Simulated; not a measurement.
SnNH5O: results and run times by method

SnNH5O (SMILES [NH2][SnH2][OH]) has 8 atoms, and is taken here as neutral and with spin multiplicity 1. A run at the CCSD(T)/def2-TZVPP level (182 basis functions) finished in 75 s, on 2 threads of an Arm Neoverse V1. Every run below took under five minutes.

Neighbour distances include: Sn–O 1.97 Å, Sn–N 2.01 Å, Sn–H 1.70 to 1.71 Å, O–H 0.96 Å. Single points, computed with an electronic-structure code. Settings: core potential. Each one ran with 2 threads of an Arm Neoverse V1.

Method     Basis                       Energy (hartree)  Correlation energy (hartree)  HOMO–LUMO gap (eV)  Dipole (D)  Wall time  Notes
LDA        def2-TZVPP (182 functions)  −345.98877        –                             4.94                –           1.1 s
revPBE-D4  def2-TZVPP (182 functions)  −347.36558        –                             5.03                –           1.9 s
B97M-V     def2-TZVPP (182 functions)  −347.32145        –                             5.59                –           8.0 s
r²SCAN-D4  def2-TZVPP (182 functions)  −347.36261        –                             5.71                2.58        4.5 s      also forces
HSE06-D4   def2-TZVPP (182 functions)  −347.20243        –                             6.48                –           2.9 s
LC-ωPBE    def2-TZVPP (182 functions)  −347.31545        –                             11.96               –           2.4 s
PBE0-D4    def2-TZVPP (182 functions)  −347.21100        –                             7.24                –           2.4 s
PBE-QIDH   def2-TZVPP (182 functions)  −346.99675        –                             –                   –           5.0 s      6 frozen orbitals
MP2        def2-QZVPP (346 functions)  −346.69639        −1.04751                      –                   –           14 s       6 frozen orbitals
RPA@PBE    def2-TZVPP (182 functions)  −346.80641        −1.21453                      –                   –           5.5 s      6 frozen orbitals
CCSD(T)    def2-TZVPP (182 functions)  −346.47664        −0.83720                      –                   –           75 s       6 frozen orbitals

On like hardware and at like settings, PBE-QIDH/def2-TZVPP took about 4.4 times as long as LDA/def2-TZVPP, RPA@PBE/def2-TZVPP about 4.8 times and CCSD(T)/def2-TZVPP about 65 times. No ratio to LDA/def2-TZVPP is drawn for r²SCAN-D4/def2-TZVPP or MP2/def2-QZVPP, since the runs differ in settings.

The CCSD(T)/def2-TZVPP run was launched with:
    dft run in.yaml --threads 2 --pin off --events-out ev --progress --plain --max-ram 4352MiB

Each time is the wall time of a single run on a shared host, where other jobs can slow it. The times of the program are those of a development build of December 2026. Unless noted, its times include a search for a lower state from other starts. Results belong to these settings; their convergence is not shown here.
